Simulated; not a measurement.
# What HF and r²SCAN cost for CGeOS

CGeOS (SMILES [O]=[Ge]=[C]=S) has 4 atoms, and is taken here as neutral and with spin multiplicity 1. A run at the r²SCAN-D4/def2-SVP level (78 basis functions) needed 1.1 s, on 1 thread of an Intel Xeon Platinum 8488C (Sapphire Rapids).

Neighbour distances: Ge–O 1.58 Å, Ge–C 2.36 Å, C–S 1.53 Å. Single points, run with an electronic-structure code. Hardware for each run: 1 thread of an Intel Xeon Platinum 8488C (Sapphire Rapids).
- r²SCAN-D4 (def2-SVP, 78 functions; no search from other starts): 1.1 s; energy −2587.86959 hartree
- HF (STO-3G, 37 functions): 0.30 s; energy −2556.02281 hartree

No cost ratio is given, since the runs differ in settings.

The r²SCAN-D4/def2-SVP run was launched with `dft run input.yaml --threads 1 --pin off --max-ram 2610MiB --events-out events.jsonl --progress --plain --runs-dir runs`.

Times are wall-clock times, each measured once on a shared host, where other jobs can slow it. The times of the program are those of a development build of December 2026. Unless noted, its times include a search for a lower state from other starts. The results hold for the settings shown, and need not be converged.
